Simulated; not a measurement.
# Timings for GePH6O: r²SCAN, CCSD(T) and more

GePH6O (SMILES [OH][GeH2][PH3+]) has 9 atoms, and is taken here with a charge of +1 and with spin multiplicity 1. A run at the CCSD(T)/def2-TZVP level (152 basis functions) took 34 s, on 2 threads of an AMD EPYC 7R43 (Zen 3). Every run below took under a minute.

Neighbour distances include: Ge–P 2.43 Å, Ge–O 1.75 Å, Ge–H 1.52 to 1.53 Å, P–H 1.41 Å. Single points, run with an electronic-structure code. Hardware for each run: 2 threads of an AMD EPYC 7R43 (Zen 3).

| Method | Basis | Energy (hartree) | Correlation energy (hartree) | HOMO–LUMO gap (eV) | Wall time | Notes |
| --- | --- | --- | --- | --- | --- | --- |
| PBE0 | def2-TZVPD (191 functions) | −2496.50650 | – | 8.03 | 6.9 s | also forces |
| CCSD(T) | def2-TZVP (152 functions) | −2494.97657 | −0.69117 | – | 34 s | 15 frozen orbitals |

No cost ratio is given, since the runs differ in settings.

Another geometry was used too. Neighbour distances include: Ge–P 2.38 Å, Ge–O 1.71 Å, Ge–H 1.50 Å, P–H 1.38 Å. Single point, run with an electronic-structure code. Settings: def2-SVP (94 functions); no search from other starts. r²SCAN-D4 took 1.9 s on 2 threads of an AMD EPYC 7R43 (Zen 3). Result: energy −2496.42673 hartree, HOMO–LUMO gap 6.06 eV.

The CCSD(T)/def2-TZVP run was launched with `dft run input.yaml --threads 2 --pin off --max-ram 4350MiB --events-out events.jsonl --progress --plain --runs-dir runs`.

Times are wall-clock times, each measured once on a shared host, where other jobs can slow it. The times of the program are those of a development build of December 2026. Unless noted, its times include a search for a lower state from other starts. The results hold for the settings shown, and need not be converged.
